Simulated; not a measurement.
# How long does r²SCAN take for GaGePH6?

GaGePH6 (SMILES [GaH3-][PH2+][GeH]) has 9 atoms, and is taken here as neutral and with spin multiplicity 1. A run at the r²SCAN-D4/def2-SVP level (112 basis functions) finished in 2.6 s, on 2 threads of an Arm Neoverse V2. Every run below took under ten seconds.

Neighbour distances include: Ge–P 2.35 Å, Ga–P 2.53 Å, Ge–H 1.61 Å, Ga–H 1.54 to 1.55 Å. Single points, run with an electronic-structure code. Hardware for each run: 2 threads of an Arm Neoverse V2.
- r²SCAN-D4 (def2-SVP, 112 functions; no search from other starts): 2.6 s; energy −4346.09914 hartree, HOMO–LUMO gap 2.14 eV
- HF (STO-3G, 51 functions): 0.32 s; energy −4292.98318 hartree

No ratio is drawn from the two times, since the runs differ in settings.

The r²SCAN-D4/def2-SVP run was launched with `dft run input.yaml --threads 2 --pin off --max-ram 4350MiB --events-out events.jsonl --progress --plain --runs-dir runs`.

Times are wall-clock times, each measured once on a shared host, where other jobs can slow it. The times of the program are those of a development build of December 2026. Unless noted, its times include a search for a lower state from other starts. The results hold for the settings shown, and need not be converged.
